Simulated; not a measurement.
# How long does CCSD(T) take for CH2SSe?

CH2SSe has 5 atoms, and is taken here with a charge of +1 and with spin multiplicity 2. A run at the CCSD(T)/def2-TZVPP level (149 basis functions) finished in 1.9 min, on 2 threads of an Arm Neoverse V1.

Neighbour distances: C–Se 1.76 Å, C–S 1.71 Å, S–H 1.35 Å, C–H 1.09 Å. Single points, run with an electronic-structure code. Settings: unrestricted. Each one ran with 2 threads of an Arm Neoverse V1.

| Method | Basis | Energy (hartree) | Correlation energy (hartree) | Wall time | Notes |
| --- | --- | --- | --- | --- | --- |
| PBE-D4 | def2-TZVPP (149 functions) | −2838.17300 | – | 4.4 s |  |
| r²SCAN-D4 | def2-TZVPP (149 functions) | −2838.68567 | – | 12 s |  |
| B3LYP-D4 | def2-TZVPP (149 functions) | −2838.80428 | – | 7.0 s |  |
| PBE0-D4 | def2-TZVPP (149 functions) | −2838.27656 | – | 6.5 s |  |
| ωB97M-V | def2-TZVPP (149 functions) | −2838.56715 | – | 35 s |  |
| B2PLYP | def2-TZVPP (149 functions) | −2838.20474 | – | 9.5 s | 15 frozen orbitals |
| MP2 | def2-QZVPP (276 functions) | −2837.07613 | −0.88811 | 72 s | 15 frozen orbitals |
| CCSD(T) | def2-TZVPP (149 functions) | −2836.74914 | −0.62160 | 1.9 min | 15 frozen orbitals |

No ratio to PBE-D4/def2-TZVPP is drawn for the higher levels, because of different settings or searches for a lower state.

The CCSD(T)/def2-TZVPP run was launched with `dft run in.yaml --threads 2 --pin off --events-out ev --progress --plain --max-ram 4352MiB`.

Times are wall-clock times, each measured once on a shared host, where other jobs can slow it. The times of the program are those of a development build of December 2026. Unless noted, its times include a search for a lower state from other starts. Results belong to these settings; their convergence is not shown here.
